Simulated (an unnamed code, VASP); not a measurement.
# GaAsSe3: results and run times by method

The system is a crystal of composition GaAsSe3. A relaxation of cell and atoms at the r²SCAN+rVV10 level (5 atoms, 6×6×6 k mesh) took 9.6 min in VASP, with 1 MPI rank on an Intel Xeon.

Starting cell: 5 atoms, space group Pm-3m, edges of 5.012 Å, angles of 90°, 25.17 Å³ per atom. Relaxation of cell and atoms, run with VASP 6.6.1. Settings: plane waves to 550 eV with PAW (As, Ga_d, Se); a 6×6×6 k mesh; no spin polarisation. r²SCAN+rVV10 took 9.6 min with 1 MPI rank on an Intel Xeon. Result: relaxed volume 25.55 Å³/atom, no gap.

The time of r²SCAN+rVV10 includes a first relaxation with PBE, which took 86 s.

Starting cell: 5 atoms, space group Pmmm, edges of 4.675, 4.825 and 5.080 Å, angles of 90°, 22.92 Å³ per atom. Relaxation of cell and atoms, run with the unnamed code. Settings: plane waves to 420 eV with PAW; an 8×8×8 k mesh; no spin polarisation. PBE result: relaxed volume 23.93 Å³/atom, no gap.

Each step of the r²SCAN+rVV10 run was launched with `mpirun -np 1 vasp_std > vasp.out`.

Times are wall-clock times, each measured once on a host shared with other jobs, which makes it rough. Results belong to these settings; their convergence is not shown here.
